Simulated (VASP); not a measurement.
# The cost of calculations on YMn2Sn2

The system is a crystal of composition YMn2Sn2. A run at the HSE06 level (5 atoms, 3×3×3 k mesh) needed 84 min in VASP, with 1 MPI rank on an AMD EPYC (Zen 5).

Cell: 5 atoms, space group I4/mmm, edges of 4.242, 4.242 and 6.323 Å, angles of 70.4°, 70.4° and 90°, 20.04 Å³ per atom. Single points with forces and stress, computed with VASP 6.6.1. Settings: no spin polarisation.

| Method | Basis | k mesh | Gap (eV) | Pressure (GPa) | Largest force (eV/Å) | Wall time | Hardware |
| --- | --- | --- | --- | --- | --- | --- | --- |
| PBE | PAW (Mn_pv, Sn_d, Y_sv), 520 eV | 5×5×5 | none | 0.0 | 1.357 | 72 s | 1 MPI rank, Intel Xeon Platinum 8259CL (Cascade Lake) |
| HSE06 | PAW (Mn_pv, Sn_d, Y_sv), 400 eV | 3×3×3 | none | −0.8 | 1.357 | 84 min | 1 MPI rank, AMD EPYC (Zen 5) |

No ratio is drawn from the two times, since the runs differ in hardware and settings. The forces show that the atoms are well away from equilibrium. The time of HSE06 includes a first step with PBE, which took 20 s.

Each step of the HSE06 run was launched with `mpirun -np 1 vasp_std > vasp.out`.

Each time is the wall time of a single run on a shared host, where other jobs can slow it. The 3×3×3 mesh is coarse, and a denser one would cost more. Results belong to these settings; their convergence is not shown here.
